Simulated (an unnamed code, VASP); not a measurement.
# IrTl: PBEsol and r²SCAN

The system is a crystal of composition IrTl. A relaxation of cell and atoms at the r²SCAN level (2 atoms, 12×12×12 k mesh) took 4.1 min in VASP, with 1 MPI rank on an Intel Xeon 6975P-C (Granite Rapids).

Starting cell: 2 atoms, space group Pm-3m, edges of 3.299 Å, angles of 90°, 17.95 Å³ per atom. Relaxation of cell and atoms, computed with VASP 6.6.1. Settings: plane waves to 550 eV with PAW (Ir, Tl_d); a 12×12×12 k mesh; no spin polarisation. r²SCAN took 4.1 min with 1 MPI rank on an Intel Xeon 6975P-C (Granite Rapids). Result: relaxed volume 18.08 Å³/atom, no gap.

The time of r²SCAN includes a first relaxation with PBE, which took 44 s.

Starting cell: 2 atoms, space group Pm-3m, edges of 3.281 Å, angles of 90°, 17.67 Å³ per atom. Relaxation of cell and atoms, run with the unnamed code. Settings: plane waves to 420 eV with PAW; a 12×12×12 k mesh; no spin polarisation; PBEsol. Result: relaxed volume 17.68 Å³/atom, no gap.

Each step of the r²SCAN run was launched with `mpirun -np 1 vasp_std > vasp.out`.

Each time is the wall time of a single run on a shared host, where other jobs can slow it. The unnamed code was a development build of December 2026. Results belong to these settings; their convergence is not shown here.
